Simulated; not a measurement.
# The cost of calculations on Si95C97

The system is a supercell of composition Si95C97 with a charge of −1 per cell. A run at the HSE06 level (192 atoms, 1×1×1 shifted k mesh) needed 6.3 min, on one NVIDIA GB300 GPU and 8 threads of an Arm Neoverse V2.

Cell: 192 atoms, edges of 12.312, 15.994 and 10.076 Å, angles of 90°, 10.33 Å³ per atom. Single point with forces, populations and analysis of states, computed with an electronic-structure code. Settings: plane waves to 420 eV with PAW; a 1×1×1 shifted k mesh; spin-polarised; symmetry off. HSE06 took 6.3 min on one NVIDIA GB300 GPU and 8 threads of an Arm Neoverse V2. Result: largest force 0.165 eV/Å.

At one k point in this cell, the results of HSE06 may be off.

Starting cell: 192 atoms, edges of 12.312, 15.994 and 10.076 Å, angles of 90°, 10.33 Å³ per atom. Its atoms' positions may differ from those above. Relaxation of the atoms, run with an electronic-structure code. Further output: populations. Settings: plane waves to 420 eV with PAW; a 1×1×1 shifted k mesh; spin-polarised; symmetry off. PBEsol took 30 s on one NVIDIA GB300 GPU and 8 threads of an Arm Neoverse V2. Result: no gap.

The HSE06 run was launched with `dft run in.yaml --threads 8 --pin off --max-ram 118750MiB --runs-dir r --events-out ev --progress --plain --backend cuda --devices 0,`.

Times are wall-clock times, each measured once on a host shared with other jobs, which makes it rough. Other jobs may have used the GPU too. The times of the program are those of a development build of December 2026. With spin, its times can include a search for a lower state. The 1×1×1 mesh is coarse, and a denser one would cost more. Some runs may not have reached the lowest state. Results belong to these settings; their convergence is not shown here.
